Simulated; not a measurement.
# C2H11BN2: results and run times by method

C2H11BN2 (SMILES C[NH2+][BH-](C)N) has 16 atoms, and is taken here as neutral and with spin multiplicity 1. A run at the CCSD(T)/def2-SVP level (125 basis functions) finished in 20 s, on 2 threads of an Intel Xeon at 2.7 GHz. Every run below took under a minute.

Neighbour distances include: C–N 1.46 Å, B–N 1.50 to 1.69 Å, B–C 1.62 Å, N–H 1.01 to 1.02 Å. Single points, run with an electronic-structure code. Hardware for each run: 2 threads of an Intel Xeon at 2.7 GHz.

| Method | Basis | Energy (hartree) | Correlation energy (hartree) | Wall time | Notes |
| --- | --- | --- | --- | --- | --- |
| MP2 | def2-TZVPP (309 functions) | −216.76950 | −0.92743 | 11 s | 5 frozen orbitals |
| CCSD(T) | def2-SVP (125 functions) | −216.43975 | −0.83991 | 20 s | 5 frozen orbitals |

No ratio is drawn from the two times, since the runs differ in settings.

Another geometry was used too. Neighbour distances include: C–N 1.46 Å, B–N 1.49 to 1.74 Å, B–C 1.62 Å, N–H 1.01 Å. Single point, computed with an electronic-structure code. Settings: def2-SVP (125 functions); no search from other starts. r²SCAN-D4 took 2.4 s on 2 threads of an Intel Xeon at 2.7 GHz. Result: energy −216.93135 hartree.

The CCSD(T)/def2-SVP run was launched with `dft run input.yaml --threads 2 --pin off --max-ram 4350MiB --events-out events.jsonl --progress --plain --runs-dir runs`.

Each time is the wall time of a single run on a host shared with other jobs, which makes it rough. The program was a development build of December 2026, and later builds may differ in speed. Unless noted, its times include a search for a lower state from other starts. Results belong to these settings; their convergence is not shown here.
